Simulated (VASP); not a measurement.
# KCoF3 at 2 levels of theory: results, times and hardware

The system is a crystal of composition KCoF3. A run at the r²SCAN+U level (5 atoms, 4×4×4 k mesh) took 10 min in VASP, with 1 MPI rank on an AMD EPYC (Zen 5).

Cell: 5 atoms, space group Pm-3m, edges of 4.141 Å, angles of 90°, 14.21 Å³ per atom. Single point with forces, stress and populations, run with VASP 6.6.1. Settings: plane waves to 520 eV with PAW (Co, F, K_sv); a 4×4×4 k mesh; spin-polarised. PBEsol took 20 s with 1 MPI rank on an Intel Xeon 6975P-C (Granite Rapids). Result: no gap, pressure −5.6 GPa, net moment 3.00 μB.

Another cell: 5 atoms, space group Pm-3m, edges of 3.853 Å, angles of 90°, 11.44 Å³ per atom. Single point with forces, stress and populations, computed with VASP 6.6.1. Settings: plane waves to 660 eV with PAW (Co, F, K_sv); a 4×4×4 k mesh; spin-polarised. r²SCAN+U (U = 2.34 eV on Co) took 10 min with 1 MPI rank on an AMD EPYC (Zen 5). Result: no gap, pressure 16.3 GPa, largest force 0.018 eV/Å, net moment 3.00 μB.

The time of r²SCAN+U includes a first step with PBE, which took 2.1 min.

Each step of the r²SCAN+U run was launched with `mpirun -np 1 vasp_std > vasp.out`.

Times are wall-clock times, each measured once on a host shared with other jobs, which makes it rough. Results belong to these settings; their convergence is not shown here.
